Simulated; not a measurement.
# CFSSe at 4 levels of theory: results, times and hardware

CFSSe (SMILES FC(=S)[Se-]) has 4 atoms, and is taken here with a charge of −1 and with spin multiplicity 1. A run at the CCSD(T)/def2-SVPD level (111 basis functions) finished in 13 s, on 2 threads of an Arm Neoverse V1. Every run below took under a minute.

Neighbour distances: C–Se 1.85 Å, C–S 1.68 Å, C–F 1.42 Å. Single points, computed with an electronic-structure code. Each run used 2 threads of an Arm Neoverse V1.
- PBE0 (def2-TZVPD, 180 functions; also forces): 5.1 s; energy −2937.26868 hartree, HOMO–LUMO gap 4.08 eV
- MP2 (def2-TZVPPD, 185 functions; 16 frozen orbitals): 5.4 s; energy −2935.64351 hartree, correlation energy −0.86215 hartree
- CCSD(T) (def2-SVPD, 111 functions; 16 frozen orbitals): 13 s; energy −2934.94904 hartree, correlation energy −0.75733 hartree

No ratio to PBE0/def2-TZVPD is drawn for MP2/def2-TZVPPD or CCSD(T)/def2-SVPD, since the runs differ in settings.

Another geometry was used too. Neighbour distances: C–Se 1.81 Å, C–S 1.64 Å, C–F 1.36 Å. Single point, computed with an electronic-structure code. Settings: def2-SVPD (111 functions); no search from other starts. r²SCAN-D4 took 2.1 s on 2 threads of an Arm Neoverse V1. Result: energy −2937.16240 hartree.

The CCSD(T)/def2-SVPD run was launched with `dft run input.yaml --threads 2 --pin off --max-ram 4350MiB --events-out events.jsonl --progress --plain --runs-dir runs`.

Each time is the wall time of a single run on a host shared with other jobs, which makes it rough. The times of the program are those of a development build of December 2026. Unless noted, its times include a search for a lower state from other starts. Results belong to these settings; their convergence is not shown here.
